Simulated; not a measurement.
# How long does r²SCAN take for Ge64?

The system is a supercell of composition Ge64. A relaxation of the atoms and part of the cell at the r²SCAN level (64 atoms, 2×2×2 k mesh) took 11 min, on 8 threads of an Intel Xeon Platinum 8259CL (Cascade Lake).

Starting cell: 64 atoms, edges of 11.351 Å, angles of 90°, 22.85 Å³ per atom. Relaxations of the atoms and part of the cell, computed with an electronic-structure code. Settings: a 2×2×2 k mesh; no spin polarisation. Each one ran with 8 threads of an Intel Xeon Platinum 8259CL (Cascade Lake).
- PBEsol (plane waves to 420 eV with PAW): 5.9 min; relaxed volume 22.89 Å³/atom, no gap
- r²SCAN (plane waves to 500 eV with PAW): 11 min; relaxed volume 22.83 Å³/atom, gap 0.36 eV

No cost ratio is given, since the runs differ in settings.

The r²SCAN run was launched with `dft run input.yaml --threads 8 --pin off --max-ram 24576MiB --backend cpu --events-out ev --progress --plain --runs-dir out`.

Times are wall-clock times, each measured once on a host shared with other jobs, which makes it rough. The times of the program are those of a development build of December 2026. Gaps lie between the cell's highest filled and lowest empty level on the k mesh. The results hold for the settings shown, and need not be converged.
